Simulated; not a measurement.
# What PBE and B2GP-PLYP cost for Be4O4

Be4O4 has 8 atoms, and is taken here with a charge of −1 and with spin multiplicity 2. A run at the B2GP-PLYP/cc-pVDZ level (112 basis functions) needed 1.4 s, on 4 threads of an AMD EPYC 9R45 (Zen 5). Every run below took under ten seconds.

Neighbour distances: Be–O 1.46 Å. Single points, run with an electronic-structure code. Settings: unrestricted; no search from other starts. Hardware for each run: 4 threads of an AMD EPYC 9R45 (Zen 5).

| Method | Basis | Energy (hartree) | Wall time | Notes |
| --- | --- | --- | --- | --- |
| PBE-D4 | def2-TZVPD (248 functions) | −360.08397 | 2.4 s | started from an earlier run |
| r²SCAN-D4 | def2-TZVPD (248 functions) | −360.33255 | 3.9 s | started from an earlier run |
| PBE0-D4 | def2-TZVPD (248 functions) | −360.08430 | 3.7 s | started from an earlier run |
| B2GP-PLYP | cc-pVDZ (112 functions) | −359.96338 | 1.4 s | 4 frozen orbitals |

No ratio to PBE-D4/def2-TZVPD is drawn for r²SCAN-D4/def2-TZVPD, PBE0-D4/def2-TZVPD or B2GP-PLYP/cc-pVDZ, because of different settings or a start from an earlier run. The highest filled level lies above zero in at least one run, where the extra charge is then held only by the finite basis.

The B2GP-PLYP/cc-pVDZ run was launched with `dft run in.yaml --threads 4 --pin off --events-out ev --progress --plain --max-ram 3916MiB`.

Times are wall-clock times, each measured once on a host shared with other jobs, which makes it rough. The program was a development build of December 2026, and later builds may differ in speed. The results hold for the settings shown, and need not be converged.
